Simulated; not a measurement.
# MgV2O4: results and run times by method

The system is a crystal of composition MgV2O4. A run at the r²SCAN level (14 atoms, 4×4×4 k mesh) finished in 74 s, on 1 thread of an Arm Neoverse V1.

Cell: 14 atoms, space group Fd-3m, edges of 5.954 Å, angles of 60°, 10.66 Å³ per atom. Single points with forces, stress and populations, run with an electronic-structure code. Settings: a 4×4×4 k mesh; spin-polarised. Each one ran with 1 thread of an Arm Neoverse V1.
- PBE (plane waves to 420 eV with PAW): 59 s; no gap, pressure −0.3 GPa, largest force 0.228 eV/Å, net moment 0.00 μB
- r²SCAN (plane waves to 500 eV with PAW): 74 s; no gap, pressure −2.6 GPa, largest force 0.338 eV/Å, net moment 8.00 μB

No cost ratio is given, since the runs differ in settings.

The starting cell is the same as above. Relaxation of cell and atoms, computed with an electronic-structure code. Further output: populations. Settings: plane waves to 500 eV with PAW; an 8×8×8 k mesh; spin-polarised. r²SCAN took 10 min on 1 thread of an Arm Neoverse V1. Result: relaxed volume 10.55 Å³/atom, no gap, net moment 8.00 μB.

The r²SCAN (single point) run was launched with `dft run input.yaml --threads 1 --pin off --max-ram 2560MiB --backend cpu --events-out ev --progress --plain --runs-dir out`.

Each time is the wall time of a single run on a shared host, where other jobs can slow it. The program was a development build of December 2026, and later builds may differ in speed. With spin, its times can include a search for a lower state. Some runs may not have reached the lowest state. The results hold for the settings shown, and need not be converged.
